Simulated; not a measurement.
# La3Ta2 at 2 levels of theory: results, times and hardware

The system is a crystal of composition La3Ta2. A run at the r²SCAN level (5 atoms, 6×6×6 k mesh) needed 28 s, on 1 thread of an Intel Xeon Platinum 8259CL (Cascade Lake). Every run below took under a minute.

Starting cell: 5 atoms, space group P6/mmm, edges of 5.711, 5.711 and 4.785 Å, angles of 90°, 90° and 120°, 27.03 Å³ per atom. Relaxation of cell and atoms, computed with an electronic-structure code. Settings: plane waves to 420 eV with PAW; a 3×3×4 k mesh; no spin polarisation. PBE took 34 s on 1 thread of an Intel Xeon Platinum 8259CL (Cascade Lake). Result: relaxed volume 36.40 Å³/atom, no gap.

Another cell: 5 atoms, space group P6/mmm, edges of 5.372, 5.372 and 5.869 Å, angles of 90°, 90° and 120°, 29.33 Å³ per atom. Single point with forces and stress, run with an electronic-structure code. Settings: plane waves to 500 eV with PAW; a 6×6×6 k mesh; no spin polarisation. r²SCAN took 28 s on 1 thread of an Intel Xeon Platinum 8259CL (Cascade Lake). Result: no gap, pressure −1.0 GPa.

The r²SCAN run was launched with `dft run input.yaml --threads 1 --pin off --max-ram 2560MiB --backend cpu --events-out ev --progress --plain --runs-dir out`.

Each time is the wall time of a single run on a host shared with other jobs, which makes it rough. The times of the program are those of a development build of December 2026. Results belong to these settings; their convergence is not shown here.
